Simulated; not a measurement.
# ZnSi2NH7: results and run times by method

ZnSi2NH7 has 11 atoms, and is taken here with a charge of +1 and with spin multiplicity 2. A run at the RPA@PBE0/def2-TZVPP level (277 basis functions) finished in 1.9 min, on 4 threads of an Arm Neoverse V2. Every run below took under five minutes.

Neighbour distances: Zn–N 1.82 Å, Si–N 1.74 Å, Zn–H 1.52 Å, Si–H 1.49 Å. Single point, computed with an electronic-structure code. Settings: def2-TZVPD (237 functions); unrestricted. PBE0 took 21 s on 2 threads of an Arm Neoverse V2. Result: energy −2416.51487 hartree.

Another geometry was used too. Neighbour distances: Zn–N 2.30 Å, Si–N 2.15 Å, Zn–H 1.90 Å. No bond of normal length joins its 7 pieces, which come within 1.86 Å. The geometry need not be a minimum. Single point, run with an electronic-structure code. Settings: def2-TZVPP (277 functions); restricted open-shell. RPA@PBE0 (16 frozen orbitals) took 1.9 min on 4 threads of an Arm Neoverse V2. Result: energy −2415.36593 hartree, correlation energy −1.73743 hartree.

The RPA@PBE0/def2-TZVPP run was launched with `dft run in.yaml --threads 4 --pin off --events-out ev --progress --plain --max-ram 11315MiB`.

Times are wall-clock times, each measured once on a shared host, where other jobs can slow it. The times of the program are those of a development build of December 2026. Unless noted, its times include a search for a lower state from other starts. Results belong to these settings; their convergence is not shown here.
